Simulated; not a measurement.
# Pd4H3: results and run times by method

Pd4H3 has 7 atoms, and is taken here as neutral and with spin multiplicity 2. A run at the RPA@PBE/def2-TZVP level (178 basis functions) finished in 10 s, on 4 threads of an Intel Xeon Platinum 8259CL (Cascade Lake), building on an earlier run.

Neighbour distances: Pd–Pd 2.75 to 2.97 Å, Pd–H 1.64 to 1.74 Å. Single points, computed with an electronic-structure code. Settings: unrestricted; no search from other starts. Hardware for each run: 4 threads of an Intel Xeon Platinum 8259CL (Cascade Lake).

| Method | Basis | Energy (hartree) | Correlation energy (hartree) | Dipole (D) | Wall time | Notes |
| --- | --- | --- | --- | --- | --- | --- |
| LDA | def2-TZVP (178 functions) | −512.63328 | – | – | 2.6 s | core potential; started from an earlier run |
| PBE-D4 | def2-TZVP (178 functions) | −513.60167 | – | 0.21 | 6.0 s | core potential; started from an earlier run; also forces |
| r²SCAN-D4 | def2-TZVP (178 functions) | −513.67711 | – | – | 11 s | core potential; started from an earlier run |
| HF | STO-3G (111 functions) | −19559.07104 | – | – | 44 s |  |
| B3LYP-D4 | def2-TZVP (178 functions) | −513.67586 | – | – | 9.5 s | core potential; started from an earlier run |
| BHLYP-D4 | def2-TZVP (178 functions) | −512.97781 | – | – | 27 s | core potential; started from an earlier run |
| PBE0-D4 | def2-TZVP (178 functions) | −513.43215 | – | – | 11 s | core potential; started from an earlier run |
| PBE-QIDH | def2-mTZVP (141 functions) | −512.49145 | – | – | 31 s | no frozen orbitals; core potential; also forces |
| MP2 | def2-TZVP (178 functions) | −511.84142 | −1.98985 | – | 11 s | no frozen orbitals; core potential; started from an earlier run |
| RPA@PBE | def2-TZVP (178 functions) | −512.47750 | −2.81911 | – | 10 s | no frozen orbitals; core potential; started from an earlier run |

No ratio to PBE-D4/def2-TZVP is drawn for the higher levels, since the runs differ in settings. ⟨S²⟩ of the unrestricted determinant reaches 5.97, against 0.75 for a pure spin state.

The RPA@PBE/def2-TZVP run was launched with `dft run in.yaml --threads 4 --pin off --events-out ev --progress --plain --max-ram 8704MiB`.

Each time is the wall time of a single run on a host shared with other jobs, which makes it rough. The times of the program are those of a development build of December 2026. The results hold for the settings shown, and need not be converged.
